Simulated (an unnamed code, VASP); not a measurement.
# Timings for SiC: PBE, HSE06 and more

The system is a crystal of composition SiC. A run at the HSE06 level (4 atoms, 6×6×2 k mesh) finished in 15 min in VASP, with 1 MPI rank on an Intel Xeon Platinum 8259CL (Cascade Lake).

Cell: 4 atoms, space group P6_3/mmc, edges of 3.137, 3.137 and 4.933 Å, angles of 90°, 90° and 120°, 10.51 Å³ per atom. Single points with forces and stress, computed with VASP 6.6.1. Settings: no spin polarisation.

| Method | Basis | k mesh | Gap (eV) | Pressure (GPa) | Wall time | Hardware |
| --- | --- | --- | --- | --- | --- | --- |
| PBE | PAW (C, Si), 600 eV | 6×6×4 | none | 4.7 | 15 s | 1 MPI rank, Intel Xeon 6975P-C (Granite Rapids) |
| r²SCAN | PAW (C, Si), 520 eV | 9×9×4 | 0.18 | −0.2 | 53 s | 1 MPI rank, Intel Xeon Platinum 8488C (Sapphire Rapids) |
| HSE06 | PAW (C, Si), 520 eV | 6×6×2 | 0.55 | −1.5 | 15 min | 1 MPI rank, Intel Xeon Platinum 8259CL (Cascade Lake) |
| PBE0 | PAW (C, Si), 520 eV | 6×6×4 | 1.27 | −1.8 | 17 min | 1 MPI rank, Intel Xeon Platinum 8488C (Sapphire Rapids) |

No ratio to PBE is drawn for r²SCAN, HSE06 or PBE0, since the runs differ in hardware and settings. The times of r²SCAN, HSE06 and PBE0 include a first step with PBE, which took 13 s, 12 s and 6.1 s.

Starting cell: 4 atoms, space group P6_3/mmc, edges of 3.076, 3.076 and 5.048 Å, angles of 90°, 90° and 120°, 10.34 Å³ per atom. Relaxations of cell and atoms, computed with the unnamed code. Settings: a 9×9×4 k mesh; no spin polarisation.

| Method | Basis | Relaxed volume (Å³/atom) | Gap (eV) |
| --- | --- | --- | --- |
| PBE | PAW (an earlier set), 420 eV | 10.49 | none |
| r²SCAN | PAW, 600 eV | 10.49 | 0.12 |

Each step of the HSE06 run was launched with `mpirun -np 1 vasp_std > vasp.out`.

Times are wall-clock times, each measured once on a shared host, where other jobs can slow it. The unnamed code was a development build of December 2026. Gaps are read on the k mesh, which can miss the band edges. Results belong to these settings; their convergence is not shown here.
